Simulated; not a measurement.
# COS at 3 levels of theory: results, times and hardware

COS (SMILES [C-]1=[S+]O1) has 3 atoms, and is taken here as neutral and with spin multiplicity 1. A run at the CCSD(T)/def2-TZVPP level (104 basis functions) took 5.1 s, on 1 thread of an Arm Neoverse V2. Every run below took under ten seconds.

Neighbour distances: S–O 1.79 Å, C–S 1.71 Å, C–O 1.26 Å. Single points, computed with an electronic-structure code. Hardware for each run: 1 thread of an Arm Neoverse V2.
- r²SCAN-D4 (def2-SVP, 46 functions; no search from other starts): 0.85 s; energy −511.08090 hartree
- HF (STO-3G, 19 functions): 0.06 s; energy −504.27443 hartree

No ratio is drawn from the two times, since the runs differ in settings.

Another geometry was used too. Neighbour distances: S–O 1.94 Å, C–S 1.83 Å, C–O 1.22 Å. Single point, run with an electronic-structure code. Settings: def2-TZVPP (104 functions). CCSD(T) (7 frozen orbitals) took 5.1 s on 1 thread of an Arm Neoverse V2. Result: energy −510.77096 hartree, correlation energy −0.59129 hartree.

The CCSD(T)/def2-TZVPP run was launched with `dft run input.yaml --threads 1 --pin off --max-ram 2610MiB --events-out events.jsonl --progress --plain --runs-dir runs`.

Times are wall-clock times, each measured once on a host shared with other jobs, which makes it rough. The times of the program are those of a development build of December 2026. Unless noted, its times include a search for a lower state from other starts. Results belong to these settings; their convergence is not shown here.
